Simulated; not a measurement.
# Fe3Zn at 2 levels of theory: results, times and hardware

The system is a crystal of composition Fe3Zn. A relaxation of cell and atoms at the r²SCAN level (4 atoms, 20×20×6 k mesh) needed 11 min, on 4 threads of an Intel Xeon Platinum 8259CL (Cascade Lake).

Starting cell: 4 atoms, space group Cmmm, edges of 2.497, 2.497 and 8.165 Å, angles of 90°, 90° and 107.6°, 12.13 Å³ per atom. Relaxations of cell and atoms, computed with an electronic-structure code. Further output: populations. Settings: a 20×20×6 k mesh; spin-polarised.

| Method | Basis | Relaxed volume (Å³/atom) | Gap (eV) | Net moment (μB) | Wall time | Hardware |
| --- | --- | --- | --- | --- | --- | --- |
| PBE | PAW, 420 eV | 12.03 | none | 6.80 | 13 min | 1 thread, Arm Neoverse V1 |
| r²SCAN | PAW, 500 eV | 12.20 | none | 8.00 | 11 min | 4 threads, Intel Xeon Platinum 8259CL (Cascade Lake) |

No cost ratio is given, since the runs differ in hardware and settings.

The r²SCAN run was launched with `dft run input.yaml --threads 4 --pin off --max-ram 10240MiB --backend cpu --events-out ev --progress --plain --runs-dir out`.

Each time is the wall time of a single run on a host shared with other jobs, which makes it rough. The times of the program are those of a development build of December 2026. With spin, its times can include a search for a lower state. Some runs may not have reached the lowest state. Results belong to these settings; their convergence is not shown here.
